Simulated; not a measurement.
# C3H7BF2O: results and run times by method

C3H7BF2O (SMILES CC(C)OB(F)F) has 14 atoms, and is taken here as neutral and with spin multiplicity 3, which need not be its ground state. A run at the r²SCAN-D4/def2-SVP level (133 basis functions) took 7.2 s, on 4 threads of an Arm Neoverse N1. Every run below took under a minute.

Neighbour distances include: C–O 1.43 Å, B–F 1.32 to 1.33 Å, B–O 1.34 Å, C–C 1.51 Å. Single point, run with an electronic-structure code. Settings: def2-TZVPP (315 functions); unrestricted. PBEsol took 36 s on 4 threads of an Arm Neoverse V1. Result: energy −416.40993 hartree.

Another geometry was used too. Neighbour distances include: C–O 1.43 Å, B–F 1.32 to 1.33 Å, B–O 1.31 Å, C–C 1.52 to 1.53 Å. Single point, computed with an electronic-structure code. Settings: def2-SVP (133 functions); unrestricted; no search from other starts. r²SCAN-D4 took 7.2 s on 4 threads of an Arm Neoverse N1. Result: energy −417.62642 hartree.

The r²SCAN-D4/def2-SVP run was launched with `dft run input.yaml --threads 4 --pin off --max-ram 7830MiB --events-out events.jsonl --progress --plain --runs-dir runs`.

Times are wall-clock times, each measured once on a host shared with other jobs, which makes it rough. The program was a development build of December 2026, and later builds may differ in speed. Unless noted, its times include a search for a lower state from other starts. The results hold for the settings shown, and need not be converged.
